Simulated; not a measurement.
# CaBO: results and run times by method

CaBO (SMILES [B][O][Ca]) has 3 atoms, and is taken here as neutral and with spin multiplicity 2. A run at the CCSD(T)/def2-TZVPP level (98 basis functions) took 17 s, on 1 thread of an Intel Xeon Platinum 8259CL (Cascade Lake).

Neighbour distances: Ca–O 2.08 Å, B–O 1.28 Å. Single points, computed with an electronic-structure code. Settings: unrestricted. Each run used 1 thread of an Intel Xeon Platinum 8259CL (Cascade Lake).

| Method | Basis | Energy (hartree) | Correlation energy (hartree) | Dipole (D) | Wall time | Notes |
| --- | --- | --- | --- | --- | --- | --- |
| PBE0 | def2-TZVPD (113 functions) | −777.42726 | – | 6.65 | 5.4 s | also forces |
| CCSD(T) | def2-TZVPP (98 functions) | −776.94033 | −0.53815 | – | 17 s | 7 frozen orbitals |

No cost ratio is given, since the runs differ in settings.

The CCSD(T)/def2-TZVPP run was launched with `dft run input.yaml --threads 1 --pin off --max-ram 2610MiB --events-out events.jsonl --progress --plain --runs-dir runs`.

Times are wall-clock times, each measured once on a host shared with other jobs, which makes it rough. The program was a development build of December 2026, and later builds may differ in speed. Unless noted, its times include a search for a lower state from other starts. Results belong to these settings; their convergence is not shown here.
